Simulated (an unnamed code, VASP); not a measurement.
# What HSE06 cost for Al5As5

The system is a slab of composition Al5As5. A run at the HSE06 level (10 atoms, 4×4×1 k mesh) finished in 5.6 min in the unnamed code, on 4 threads of an Intel Xeon at 2.6 GHz (Ice Lake).

Cell: 10 atoms, edges of 5.674, 4.012 and 24.466 Å, angles of 90°. Single point, computed with the unnamed code. Settings: plane waves to 420 eV with PAW (an earlier set); a 4×4×1 k mesh; no spin polarisation. HSE06 took 5.6 min on 4 threads of an Intel Xeon at 2.6 GHz (Ice Lake). Result: gap 1.35 eV.

Another structure of this composition, at the start: 10 atoms, edges of 5.661, 4.003 and 24.006 Å, angles of 90°. Relaxation of the atoms, computed with VASP 6.6.1. Settings: plane waves to 520 eV with PAW (Al, As); a 4×6×1 k mesh; no spin polarisation; PBEsol with 8 MPI ranks on an Intel Xeon Platinum 8488C (Sapphire Rapids). Result: gap 0.66 eV.

The HSE06 run was launched with `dft run input.yaml --threads 4 --pin off --max-ram 7168MiB --backend cpu --events-out ev --progress --plain --runs-dir out`.

Times are wall-clock times, each measured once on a shared host, where other jobs can slow it. The times of the unnamed code are those of a development build of December 2026. Gaps lie between the cell's highest filled and lowest empty level on the k mesh. The results hold for the settings shown, and need not be converged.
